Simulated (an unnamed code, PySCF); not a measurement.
Timings for C3H2: PBE, CCSD(T) and more

C3H2 has 5 atoms, and is taken here as neutral and with spin multiplicity 1. A run at the CCSD(T)/def2-TZVPP level (121 basis functions) needed 0.75 s in the unnamed code, on 4 threads of an AMD EPYC 9B45 (Zen 5), building on an earlier run.

Neighbour distances: C–C 1.32 to 1.42 Å, C–H 1.08 Å. Single points, computed with the unnamed code. Settings: no search from other starts. Hardware for each run: 4 threads of an AMD EPYC 9B45 (Zen 5).

Method        Basis                       Energy (hartree)  Correlation energy (hartree)  HOMO–LUMO gap (eV)  Wall time  Notes
LDA           def2-TZVP (105 functions)   −114.30838        –                             3.05                0.20 s     started from an earlier run
PBE-D4        def2-TZVP (105 functions)   −115.24367        –                             3.24                0.25 s     started from an earlier run
r²SCAN-D4     def2-TZVP (105 functions)   −115.32330        –                             3.89                0.35 s     started from an earlier run
HF            def2-TZVP (105 functions)   −114.66518        –                             13.27               0.15 s     started from an earlier run
B3LYP-D4      6-31G (31 functions)        −115.30597        –                             5.04                0.15 s
CAM-B3LYP-D4  def2-TZVP (105 functions)   −115.33145        –                             8.47                0.30 s     started from an earlier run
ωB97M-V       def2-TZVP (105 functions)   −115.35517        –                             10.43               0.55 s     started from an earlier run
MP2           def2-TZVP (105 functions)   −115.08975        −0.42457                      –                   0.15 s     3 frozen orbitals; started from an earlier run
RPA@PBE       def2-TZVP (105 functions)   −115.33763        −0.69587                      –                   0.30 s     3 frozen orbitals; started from an earlier run
CCSD(T)       def2-TZVPP (121 functions)  −115.13746        −0.47167                      –                   0.75 s     3 frozen orbitals; started from an earlier run

No ratio to PBE-D4/def2-TZVP is drawn for the higher levels, because of different settings or a start from an earlier run.

Another geometry was used too. Neighbour distances: C–C 1.33 to 1.42 Å, C–H 1.09 Å. Single points, run with PySCF 2.14.0 (with in-house routines). Settings: ma-def2-TZVP (117 functions); density fitting. Each run used 1 thread of an Arm Neoverse N1.

Method        Energy (hartree)  HOMO–LUMO gap (eV)  Dipole (D)
PBE-D3(BJ)    −115.24458        3.19                3.46
TPSS-D3(BJ)   −115.42411        3.54                3.46
HF            −114.66465        11.38               3.59
B3LYP-D3(BJ)  −115.40449        5.25                3.49

No ratio to PBE-D3(BJ) is drawn for TPSS-D3(BJ) or B3LYP-D3(BJ), because of different settings or a very short run.

The CCSD(T)/def2-TZVPP run was launched with:
    dft run in.yaml --threads 4 --pin off --events-out ev --progress --plain --max-ram 3916MiB

Times are wall-clock times, each measured once on a shared host, where other jobs can slow it. The times of the unnamed code are those of a development build of December 2026. Results belong to these settings; their convergence is not shown here.
